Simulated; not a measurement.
# What PBE and r²SCAN cost for Mg3Fe

The system is a crystal of composition Mg3Fe. A relaxation of cell and atoms at the r²SCAN level (8 atoms, 6×6×8 k mesh) needed 5.4 min, on 1 thread of an Intel Xeon Platinum 8375C (Ice Lake). Every run below took under ten minutes.

Starting cell: 8 atoms, space group P6_3/mmc, edges of 5.930, 5.930 and 4.844 Å, angles of 90°, 90° and 120°, 18.44 Å³ per atom. Relaxations of cell and atoms, computed with an electronic-structure code. Further output: populations. Settings: a 6×6×8 k mesh; spin-polarised. Each one ran with 1 thread of an Intel Xeon Platinum 8375C (Ice Lake).

| Method | Basis | Relaxed volume (Å³/atom) | Gap (eV) | Net moment (μB) | Wall time |
| --- | --- | --- | --- | --- | --- |
| PBE | PAW, 420 eV | 18.51 | none | 4.56 | 2.4 min |
| r²SCAN | PAW, 500 eV | 18.74 | none | 5.27 | 5.4 min |

No cost ratio is given, since the runs differ in settings.

The r²SCAN run was launched with `dft run input.yaml --threads 1 --pin off --max-ram 3072MiB --backend cpu --events-out ev --progress --plain --runs-dir out`.

Each time is the wall time of a single run on a shared host, where other jobs can slow it. The program was a development build of December 2026, and later builds may differ in speed. With spin, its times can include a search for a lower state. Some runs may not have reached the lowest state. Results belong to these settings; their convergence is not shown here.
